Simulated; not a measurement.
# The cost of calculations on C4H4Cl2F6O2Si

C4H4Cl2F6O2Si (SMILES FC(F)(F)CO[Si](Cl)(Cl)OCC(F)(F)F) has 19 atoms, and is taken here as neutral and with spin multiplicity 1. A run at the CCSD(T)/def2-TZVPP level (554 basis functions) needed 96 s, on one NVIDIA H100 GPU and 11 threads of an AMD EPYC 7R13 (Zen 3). Every run below took under five minutes.

Neighbour distances include: Si–Cl 2.02 Å, Si–O 1.62 Å, C–F 1.33 to 1.34 Å, C–O 1.40 Å. Single points, computed with an electronic-structure code. Each run used one NVIDIA H100 GPU and 11 threads of an AMD EPYC 7R13 (Zen 3).

| Method | Basis | Energy (hartree) | Correlation energy (hartree) | HOMO–LUMO gap (eV) | Dipole (D) | Wall time | Notes |
| --- | --- | --- | --- | --- | --- | --- | --- |
| LDA | def2-TZVPP (554 functions) | −2104.54564 | – | 6.83 | – | 8.5 s |  |
| revPBE-D4 | def2-TZVPP (554 functions) | −2114.40493 | – | 7.03 | – | 4.2 s |  |
| B97M-V | def2-TZVPP (554 functions) | −2114.33181 | – | 7.90 | – | 7.5 s |  |
| r²SCAN-D4 | def2-TZVPP (554 functions) | −2114.42326 | – | 7.79 | 0.83 | 7.5 s | also forces |
| HSE06-D4 | def2-TZVPP (554 functions) | −2113.52634 | – | 8.85 | – | 6.0 s |  |
| PBE0-D4 | def2-TZVPP (554 functions) | −2113.58723 | – | 9.64 | – | 5.5 s |  |
| r²SCAN0-D4 | def2-TZVPP (554 functions) | −2114.29454 | – | 10.17 | – | 3.6 s |  |
| PBE-QIDH | def2-TZVPP (554 functions) | −2113.20971 | – | – | – | 8.0 s | 27 frozen orbitals |
| MP2 | def2-QZVPP (1014 functions) | −2112.18425 | −3.34724 | – | – | 8.5 s | 27 frozen orbitals |
| RPA@PBE | def2-TZVPP (554 functions) | −2113.26630 | −4.69534 | – | – | 8.0 s | 27 frozen orbitals |
| CCSD(T) | def2-TZVPP (554 functions) | −2112.00214 | −3.23913 | – | – | 96 s | 27 frozen orbitals |

No ratio to LDA/def2-TZVPP is drawn for the higher levels, because of different settings or a GPU on a shared host.

The CCSD(T)/def2-TZVPP run was launched with `dft run in.yaml --threads 11 --pin off --events-out ev --progress --plain --max-ram 174080MiB --backend cuda --devices 0, --max-vram 75GiB`.

Times are wall-clock times, each measured once on a shared host, where other jobs can slow it. The program was a development build of December 2026, and later builds may differ in speed. Unless noted, its times include a search for a lower state from other starts. Results belong to these settings; their convergence is not shown here.
